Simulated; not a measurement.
# The cost of calculations on GeNH3Cl2

GeNH3Cl2 has 7 atoms, and is taken here with a charge of −1 and with spin multiplicity 2. A run at the r²SCANh-D3(BJ)/aug-cc-pVTZ level (274 basis functions) needed 80 s, on 4 threads of an Intel Xeon Platinum 8375C (Ice Lake). Every run below took under five minutes.

Neighbour distances: Ge–Cl 2.14 Å, Ge–N 1.81 Å, Ge–H 1.53 Å, N–H 1.01 Å. Single points with forces, run with an electronic-structure code. Settings: unrestricted. Each one ran with 4 threads of an Intel Xeon Platinum 8375C (Ice Lake).

| Method | Basis | Energy (hartree) | Wall time | Notes |
| --- | --- | --- | --- | --- |
| B97 | 6-31G* (88 functions) | −3053.43368 | 21 s |  |
| r²SCAN50-D3(BJ) | 6-31G* (88 functions) | −3073.43247 | 4.3 s | density fitting; scalar-relativistic |
| r²SCANh-D3(BJ) | aug-cc-pVTZ (274 functions) | −3054.04918 | 80 s |  |

No ratio to B97/6-31G* is drawn for r²SCAN50-D3(BJ)/6-31G* or r²SCANh-D3(BJ)/aug-cc-pVTZ, since the runs differ in settings.

The r²SCANh-D3(BJ)/aug-cc-pVTZ run was launched with `dft run in.yaml --threads 4 --pin off --events-out ev --progress --plain --max-ram 10444MiB`.

Times are wall-clock times, each measured once on a shared host, where other jobs can slow it. The program was a development build of December 2026, and later builds may differ in speed. Unless noted, its times include a search for a lower state from other starts. The results hold for the settings shown, and need not be converged.
